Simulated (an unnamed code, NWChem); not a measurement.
# CH6BNS: results and run times by method

CH6BNS (SMILES CNBS) has 10 atoms, and is taken here as neutral and with spin multiplicity 1. A run at the CCSD(T)/def2-TZVPP level (219 basis functions) needed 1.7 min in the unnamed code, on 2 threads of an Arm Neoverse V1.

Neighbour distances include: B–S 1.82 Å, C–N 1.44 Å, B–N 1.39 Å, S–H 1.34 Å. Single points, run with the unnamed code. Each run used 2 threads of an Arm Neoverse V1.

| Method | Basis | Energy (hartree) | Correlation energy (hartree) | HOMO–LUMO gap (eV) | Dipole (D) | Wall time | Notes |
| --- | --- | --- | --- | --- | --- | --- | --- |
| LDA | def2-TZVPP (219 functions) | −517.13122 | – | 5.15 | – | 1.6 s |  |
| BLYP-D4 | def2-TZVPP (219 functions) | −519.58566 | – | 5.25 | – | 2.8 s |  |
| B97M-V | def2-TZVPP (219 functions) | −519.53375 | – | 5.91 | – | 12 s |  |
| r²SCAN-D4 | def2-TZVPP (219 functions) | −519.53217 | – | 5.82 | 1.81 | 6.0 s | also forces |
| HSE06-D4 | def2-TZVPP (219 functions) | −519.33374 | – | 6.61 | – | 4.0 s |  |
| PBE0-D4 | def2-TZVPP (219 functions) | −519.34897 | – | 7.39 | – | 3.6 s |  |
| r²SCANh-D4 | def2-TZVPP (219 functions) | −519.52604 | – | 6.60 | – | 6.0 s |  |
| PBE-QIDH | def2-TZVPP (219 functions) | −519.24125 | – | – | – | 7.0 s | 8 frozen orbitals |
| MP2 | def2-QZVPP (421 functions) | −518.88493 | −0.71681 | – | – | 26 s | 8 frozen orbitals |
| RPA@PBE | def2-TZVPP (219 functions) | −519.23985 | −1.13197 | – | – | 6.5 s | 8 frozen orbitals |
| CCSD(T) | def2-TZVPP (219 functions) | −518.89482 | −0.74381 | – | – | 1.7 min | 8 frozen orbitals |

On like hardware and at like settings, PBE-QIDH/def2-TZVPP took about 4.4 times as long as LDA/def2-TZVPP, RPA@PBE/def2-TZVPP about 4.1 times and CCSD(T)/def2-TZVPP about 64 times. No ratio to LDA/def2-TZVPP is drawn for r²SCAN-D4/def2-TZVPP or MP2/def2-QZVPP, since the runs differ in settings.

Neighbour distances include: B–S 1.82 Å, C–N 1.44 Å, B–N 1.39 Å, S–H 1.34 Å. Single points with forces, computed with NWChem 7.3.0. Hardware for each run: 1 thread of an Intel Xeon Platinum 8488C (Sapphire Rapids).

| Method | Basis | Energy (hartree) | Correlation energy (hartree) | HOMO–LUMO gap (eV) | Dipole (D) | Notes |
| --- | --- | --- | --- | --- | --- | --- |
| B3LYP | 6-31G* (76 functions) | −519.57465 | – | 7.28 | 1.97 | Cartesian functions |
| MP2 | 6-31G** (90 functions) | −518.60385 | −0.52534 | – | – | 8 frozen orbitals |

The CCSD(T)/def2-TZVPP run was launched with `dft run in.yaml --threads 2 --pin off --events-out ev --progress --plain --max-ram 4352MiB`.

Times are wall-clock times, each measured once on a host shared with other jobs, which makes it rough. The unnamed code was a development build of December 2026, and later builds may differ in speed. Unless noted, its times include a search for a lower state from other starts. Results belong to these settings; their convergence is not shown here.
